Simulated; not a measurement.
What PBE and CCSD(T) cost for Cu2H2

Cu2H2 has 4 atoms, and is taken here as neutral and with spin multiplicity 1. A run at the CCSD(T)/def2-TZVPP level (156 basis functions) took 17 s, on 4 threads of an Arm Neoverse V1, building on an earlier run. Every run below took under a minute.

Neighbour distances: Cu–Cu 2.39 Å, Cu–H 1.52 to 1.66 Å. Single points, computed with an electronic-structure code. Settings: no search from other starts. Each one ran with 4 threads of an Arm Neoverse V1.

Method      Basis                       Energy (hartree)  Correlation energy (hartree)  HOMO–LUMO gap (eV)  Dipole (D)  Wall time  Notes
BLYP-D4     def2-TZVP (102 functions)   −3282.42837       –                             1.24                –           0.85 s     started from an earlier run
PBE-D4      def2-TZVP (102 functions)   −3281.74138       –                             1.32                5.11        0.90 s     started from an earlier run; also forces
r²SCAN-D4   def2-TZVP (102 functions)   −3282.19657       –                             1.65                –           1.9 s      started from an earlier run
HF          def2-TZVP (102 functions)   −3278.97614       –                             7.94                –           0.60 s     started from an earlier run
B3LYP-D4    6-31G (58 functions)        −3281.63770       –                             2.23                –           0.85 s
r²SCAN0-D4  def2-TZVP (102 functions)   −3282.08258       –                             3.39                –           2.3 s      started from an earlier run
r²SCANh-D4  def2-TZVP (102 functions)   −3282.14965       –                             2.35                –           2.3 s      started from an earlier run
PBE-QIDH    def2-TZVP (102 functions)   −3281.15233       –                             –                   –           2.4 s      18 frozen orbitals; started from an earlier run
MP2         def2-TZVP (102 functions)   −3279.88328       −0.90714                      –                   –           0.75 s     18 frozen orbitals; started from an earlier run
RPA@PBE     def2-TZVP (102 functions)   −3280.01869       −1.13955                      –                   –           1.6 s      18 frozen orbitals; started from an earlier run
CCSD(T)     def2-TZVPD (114 functions)  −3279.80767       −0.83028                      –                   –           5.5 s      18 frozen orbitals; started from an earlier run
CCSD(T)     def2-TZVPP (156 functions)  −3279.96543       −0.98609                      –                   –           17 s       18 frozen orbitals; started from an earlier run

No ratio to PBE-D4/def2-TZVP is drawn for the higher levels, since the runs differ in settings.

The CCSD(T)/def2-TZVPP run was launched with:
    dft run in.yaml --threads 4 --pin off --events-out ev --progress --plain --max-ram 3916MiB

Times are wall-clock times, each measured once on a host shared with other jobs, which makes it rough. The times of the program are those of a development build of December 2026. The results hold for the settings shown, and need not be converged.
